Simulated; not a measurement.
Zn17Sn16P31: results and run times by method

The system is a supercell of composition Zn17Sn16P31 with a charge of −2 per cell. A run at the HSE06 level (64 atoms, 1×1×1 shifted k mesh) finished in 54 s, on one NVIDIA GB200 GPU and 8 threads of an Arm Neoverse V2. Every run below took under a minute.

Cell: 64 atoms, edges of 11.244, 11.244 and 11.281 Å, angles of 90°, 22.28 Å³ per atom. Single point with forces, populations and analysis of states, computed with an electronic-structure code. Settings: plane waves to 420 eV with PAW; a 1×1×1 shifted k mesh; spin-polarised; symmetry off. HSE06 took 54 s on one NVIDIA GB200 GPU and 8 threads of an Arm Neoverse V2. Result: largest force 0.437 eV/Å.

At one k point in this cell, the results of HSE06 may be off.

Starting cell: 64 atoms, edges of 11.244, 11.244 and 11.281 Å, angles of 90°, 22.28 Å³ per atom. Its atoms' positions may differ from those above. Relaxation of the atoms, computed with an electronic-structure code. Further output: populations. Settings: plane waves to 420 eV with PAW; a 1×1×1 shifted k mesh; spin-polarised; symmetry off. PBEsol took 7.3 s on one NVIDIA GB200 GPU and 8 threads of an Arm Neoverse V2. Result: gap 0.19 eV, net moment 1.00 μB.

The HSE06 run was launched with:
    dft run in.yaml --threads 8 --pin off --max-ram 118750MiB --runs-dir r --events-out ev --progress --plain --backend cuda --devices 0, --max-vram 170GiB

Each time is the wall time of a single run on a host shared with other jobs, which makes it rough. Other jobs may have used the GPU too. The times of the program are those of a development build of December 2026. With spin, its times can include a search for a lower state. Gaps lie between the cell's highest filled and lowest empty level on the k mesh. The results hold for the settings shown, and need not be converged.
